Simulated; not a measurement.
# The cost of calculations on Ag2Al3

The system is a crystal of composition Ag2Al3. A relaxation of cell and atoms at the r²SCAN level (5 atoms, 6×6×4 k mesh) needed 68 s, on 1 thread of an Intel Xeon at 2.5 GHz (Skylake/Cascade Lake). Every run below took under five minutes.

Starting cell: 5 atoms, space group P-3m1, edges of 4.215, 4.215 and 5.127 Å, angles of 90°, 90° and 120°, 15.78 Å³ per atom. Relaxation of cell and atoms, computed with an electronic-structure code. Settings: plane waves to 500 eV with PAW; a 6×6×4 k mesh; no spin polarisation. r²SCAN took 68 s on 1 thread of an Intel Xeon at 2.5 GHz (Skylake/Cascade Lake). Result: relaxed volume 17.63 Å³/atom, no gap.

Starting cell: 5 atoms, space group P-3m1, edges of 4.358, 4.358 and 5.527 Å, angles of 90°, 90° and 120°, 18.18 Å³ per atom. Relaxation of cell and atoms, computed with an electronic-structure code. Settings: plane waves to 420 eV with PAW; a 12×12×6 k mesh; no spin polarisation. PBE took 21 s on 1 thread of an AMD EPYC 9R45 (Zen 5). Result: relaxed volume 18.27 Å³/atom, no gap.

The r²SCAN run was launched with `dft run input.yaml --threads 1 --pin off --max-ram 2560MiB --backend cpu --events-out ev --progress --plain --runs-dir out`.

Each time is the wall time of a single run on a shared host, where other jobs can slow it. The times of the program are those of a development build of December 2026. The results hold for the settings shown, and need not be converged.
